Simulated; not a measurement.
# The cost of calculations on CH2NSi

CH2NSi has 5 atoms, and is taken here with a charge of +1 and with spin multiplicity 1. A run at the CCSD(T)/def2-TZVPP level (132 basis functions) took 7.5 s, on 2 threads of an Arm Neoverse V1. Every run below took under ten seconds.

Neighbour distances include: Si–N 2.13 Å, Si–C 2.06 Å, C–N 1.18 Å, Si–H 1.50 Å. Single points, computed with an electronic-structure code. Settings: def2-TZVPP (132 functions). Hardware for each run: 2 threads of an Arm Neoverse V1.

| Method | Energy (hartree) | Correlation energy (hartree) | HOMO–LUMO gap (eV) | Wall time | Notes |
| --- | --- | --- | --- | --- | --- |
| PBE-D4 | −382.94253 | – | – | 0.91 s |  |
| r²SCAN-D4 | −383.11282 | – | – | 2.1 s |  |
| B3LYP-D4 | −383.22372 | – | – | 1.4 s |  |
| PBE0-D4 | −382.96189 | – | 5.02 | 1.3 s |  |
| ωB97M-V | −383.15073 | – | – | 4.2 s |  |
| CCSD(T) | −382.56193 | −0.47916 | – | 7.5 s | 7 frozen orbitals |

With matching settings and hardware, ωB97M-V took about 2.0 times as long as r²SCAN-D4, and CCSD(T) about 3.6 times.

The CCSD(T) run was launched with `dft run in.yaml --threads 2 --pin off --events-out ev --progress --plain --max-ram 4352MiB`.

Each time is the wall time of a single run on a shared host, where other jobs can slow it. The times of the program are those of a development build of December 2026. Unless noted, its times include a search for a lower state from other starts. The results hold for the settings shown, and need not be converged.
